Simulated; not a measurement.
# Timings for C4H16Cl2CoN4: PBE, PBE0 and more

C4H16Cl2CoN4 has 27 atoms, and is taken here as neutral and with spin multiplicity 2. A run at the PBE0-D4/def2-TZVP level (463 basis functions) took 28 s, on one NVIDIA H100 GPU and 2 threads of an AMD EPYC 7R13 (Zen 3).

Neighbour distances include: Co–Cl 2.24 Å, Co–N 1.96 Å, C–N 1.48 Å, C–C 1.51 Å. Single points, run with an electronic-structure code. Settings: def2-TZVP (463 functions); unrestricted; no search from other starts; density fitting. Each one ran with one NVIDIA H100 GPU and 2 threads of an AMD EPYC 7R13 (Zen 3).

| Method | Energy (hartree) | Wall time | Notes |
| --- | --- | --- | --- |
| PBE-D4 | −2683.52272 | 8.5 s | started from an earlier run |
| B97M-V | −2684.01985 | 18 s | started from an earlier run |
| r²SCAN-D4 | −2684.31268 | 15 s | started from an earlier run |
| HF | −2679.23957 | 8.0 s | started from an earlier run |
| PBE0-D4 | −2683.62685 | 28 s |  |
| r²SCANh-D4 | −2684.26885 | 27 s | started from an earlier run |

No ratio to PBE-D4 is drawn for the higher levels, because of different settings or a start from an earlier run. ⟨S²⟩ of the unrestricted determinant reaches 1.21, against 0.75 for a pure spin state.

The PBE0-D4 run was launched with `dft run in.yaml --threads 2 --pin off --events-out ev --progress --plain --max-ram 22528MiB --backend cuda --devices 0, --max-vram 18GiB`.

Each time is the wall time of a single run on a shared host, where other jobs can slow it. Other jobs may have used the GPU too. The program was a development build of December 2026, and later builds may differ in speed. Results belong to these settings; their convergence is not shown here.
